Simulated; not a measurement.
# C4H14I2NiP2 at 3 levels of theory: results, times and hardware

C4H14I2NiP2 has 23 atoms, and is taken here with a charge of +1 and with spin multiplicity 2. A run at the PBE0-D4/def2-TZVP level (427 basis functions) took 2.2 min, on 6 threads of an Intel Xeon at 2.5 GHz. Every run below took under five minutes.

Neighbour distances include: Ni–I 2.54 Å, Ni–P 2.13 Å, C–P 1.83 Å, P–H 1.43 Å. Single points, run with an electronic-structure code. Settings: def2-TZVP (427 functions); unrestricted; no search from other starts; core potential. Each one ran with 6 threads of an Intel Xeon at 2.5 GHz.
- PBE-D4 (started from an earlier run): 81 s; energy −2946.54305 hartree
- r²SCAN-D4 (started from an earlier run): 3.0 min; energy −2947.39003 hartree
- PBE0-D4: 2.2 min; energy −2946.64180 hartree

No ratio to PBE-D4 is drawn for r²SCAN-D4 or PBE0-D4, because of different settings or a start from an earlier run.

The PBE0-D4 run was launched with `dft run in.yaml --threads 6 --pin off --events-out ev --progress --plain --max-ram 7833MiB`.

Each time is the wall time of a single run on a host shared with other jobs, which makes it rough. The times of the program are those of a development build of December 2026. The results hold for the settings shown, and need not be converged.
